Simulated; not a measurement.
# How long does r²SCAN take for C6H7GeN?

C6H7GeN (SMILES C#Cn1cc[c]([GeH3])c1) has 15 atoms, and is taken here as neutral and with spin multiplicity 1. A run at the r²SCAN-D4/def2-SVP level (165 basis functions) finished in 7.5 s, on 2 threads of an Intel Xeon at 2.5 GHz (Skylake/Cascade Lake). Every run below took under ten seconds.

Neighbour distances include: Ge–C 1.93 Å, C–N 1.34 to 1.37 Å, C–C 1.20 to 1.42 Å, Ge–H 1.49 to 1.50 Å. Single points, run with an electronic-structure code. Each run used 2 threads of an Intel Xeon at 2.5 GHz (Skylake/Cascade Lake).

| Method | Basis | Energy (hartree) | HOMO–LUMO gap (eV) | Wall time | Notes |
| --- | --- | --- | --- | --- | --- |
| r²SCAN-D4 | def2-SVP (165 functions) | −2363.85337 | 4.88 | 7.5 s | no search from other starts |
| HF | STO-3G (60 functions) | −2333.89367 | – | 1.8 s |  |

No cost ratio is given, since the runs differ in settings.

The r²SCAN-D4/def2-SVP run was launched with `dft run input.yaml --threads 2 --pin off --max-ram 5220MiB --events-out events.jsonl --progress --plain --runs-dir runs`.

Each time is the wall time of a single run on a shared host, where other jobs can slow it. The program was a development build of December 2026, and later builds may differ in speed. Unless noted, its times include a search for a lower state from other starts. Results belong to these settings; their convergence is not shown here.
